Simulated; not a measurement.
# The cost of calculations on OsPt3

OsPt3 has 4 atoms, and is taken here as neutral and with spin multiplicity 1. A run at the CCSD(T)/def2-SVP level (128 basis functions) finished in 2.9 min, on 4 threads of an Arm Neoverse V1, building on an earlier run. Every run below took under five minutes.

Neighbour distances: Pt–Pt 2.49 Å, Os–Pt 2.29 to 2.43 Å. Single points, run with an electronic-structure code. Settings: no search from other starts; core potential; started from an earlier run. Each one ran with 4 threads of an Arm Neoverse V1.

| Method | Basis | Energy (hartree) | Correlation energy (hartree) | HOMO–LUMO gap (eV) | Dipole (D) | Wall time | Notes |
| --- | --- | --- | --- | --- | --- | --- | --- |
| PBE-D4 | def2-TZVP (160 functions) | −448.91479 | – | – | 0.92 | 7.5 s | also forces |
| r²SCAN-D4 | def2-TZVP (160 functions) | −448.88953 | – | – | – | 7.0 s |  |
| CAM-B3LYP-D4 | def2-TZVP (160 functions) | −448.41946 | – | 4.12 | – | 12 s |  |
| PBE0-D4 | def2-TZVP (160 functions) | −448.62981 | – | 1.71 | – | 5.5 s |  |
| B2PLYP | def2-TZVP (160 functions) | −447.96912 | – | – | – | 9.0 s | no frozen orbitals |
| CCSD(T) | def2-SVP (128 functions) | −446.41387 | −1.52970 | – | – | 2.9 min | no frozen orbitals |

No ratio to PBE-D4/def2-TZVP is drawn for the higher levels, since the runs differ in settings. The T1 diagnostic reaches 0.057, so coupled cluster is less dependable here than usual.

The CCSD(T)/def2-SVP run was launched with `dft run in.yaml --threads 4 --pin off --events-out ev --progress --plain --max-ram 3916MiB`.

Each time is the wall time of a single run on a host shared with other jobs, which makes it rough. The program was a development build of December 2026, and later builds may differ in speed. The results hold for the settings shown, and need not be converged.
